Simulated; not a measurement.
C2H2BI: results and run times by method

C2H2BI has 6 atoms, and is taken here as neutral and with spin multiplicity 1. A run at the CCSD(T)/def2-TZVPP level (171 basis functions) needed 85 s, on 2 threads of an Arm Neoverse V1. Every run below took under five minutes.

Neighbour distances: C–I 2.04 Å, B–C 1.34 to 1.43 Å, C–H 1.07 to 1.08 Å. Single points, computed with an electronic-structure code. Settings: def2-TZVPP (171 functions); core potential. Each one ran with 2 threads of an Arm Neoverse V1.

Method     Energy (hartree)  Correlation energy (hartree)  HOMO–LUMO gap (eV)  Wall time  Notes
PBE-D4     −399.71810        –                             –                   2.7 s
r²SCAN-D4  −399.91471        –                             –                   6.0 s
B3LYP-D4   −399.97395        –                             –                   3.0 s
PBE0-D4    −399.73976        –                             2.85                2.9 s
ωB97M-V    −399.78912        –                             –                   10 s
CCSD(T)    −399.04864        −0.93479                      –                   85 s       7 frozen orbitals

With matching settings and hardware, r²SCAN-D4 took about 2.3 times as long as PBE-D4, ωB97M-V about 3.8 times and CCSD(T) about 32 times.

The CCSD(T) run was launched with:
    dft run in.yaml --threads 2 --pin off --events-out ev --progress --plain --max-ram 4352MiB

Each time is the wall time of a single run on a host shared with other jobs, which makes it rough. The program was a development build of December 2026, and later builds may differ in speed. Unless noted, its times include a search for a lower state from other starts. The results hold for the settings shown, and need not be converged.
